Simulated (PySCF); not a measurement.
C3H6GaNO2 at 2 levels of theory: results, times and hardware

C3H6GaNO2 (SMILES O=COCC#[N+][GaH3-]) has 13 atoms, and is taken here as neutral and with spin multiplicity 1. An NMR calculation at the PBE0/pcSseg-1 level (173 basis functions) took 20 s in PySCF, on 1 thread of an Arm Neoverse V2. Every run below took under five minutes.

Neighbour distances include: Ga–N 2.16 Å, C–O 1.19 to 1.41 Å, C–N 1.15 Å, C–C 1.46 Å. NMR calculations, run with PySCF 2.14.0 (with in-house routines). Settings: density fitting. Each one ran with 1 thread of an Arm Neoverse V2.

Method    Basis                     Mean C shielding (ppm)  Mean H shielding (ppm)  HOMO–LUMO gap (eV)  Wall time  Notes
PBE0      pcSseg-1 (173 functions)  72.8                    26.23                   6.13                20 s       also field gradients
mPW1PW91  pcSseg-2 (363 functions)  69.4                    26.22                   6.09                73 s

No ratio is drawn from the two times, since the runs differ in settings.

Each time is the wall time of a single run on a host shared with other jobs, which makes it rough. Results belong to these settings; their convergence is not shown here.
